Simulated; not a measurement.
# How long does HSE06 take for HfZn31S32?

The system is a supercell of composition HfZn31S32. A run at the HSE06 level (64 atoms, 1×1×1 shifted k mesh) took 52 s, on one NVIDIA GB300 GPU and 8 threads of an Arm Neoverse V2. Every run below took under a minute.

Cell: 64 atoms, edges of 10.713 Å, angles of 90°, 19.21 Å³ per atom. Single points with forces, populations and analysis of states, computed with an electronic-structure code. Settings: a 1×1×1 shifted k mesh; no spin polarisation; symmetry off. Hardware for each run: one NVIDIA GB300 GPU and 8 threads of an Arm Neoverse V2.
- r²SCAN (plane waves to 500 eV with PAW): 9.7 s; no gap, largest force 0.093 eV/Å
- HSE06 (plane waves to 420 eV with PAW): 52 s; gap 0.71 eV, largest force 0.237 eV/Å

No cost ratio is given, since the runs differ in settings.

The HSE06 run was launched with `dft run in.yaml --threads 8 --pin off --max-ram 118750MiB --runs-dir r --events-out ev --progress --plain --backend cuda --devices 0,`.

Each time is the wall time of a single run on a host shared with other jobs, which makes it rough. Other jobs may have used the GPU too. The program was a development build of December 2026, and later builds may differ in speed. Gaps lie between the cell's highest filled and lowest empty level on the k mesh. The 1×1×1 mesh is coarse, and a denser one would cost more. The results hold for the settings shown, and need not be converged.
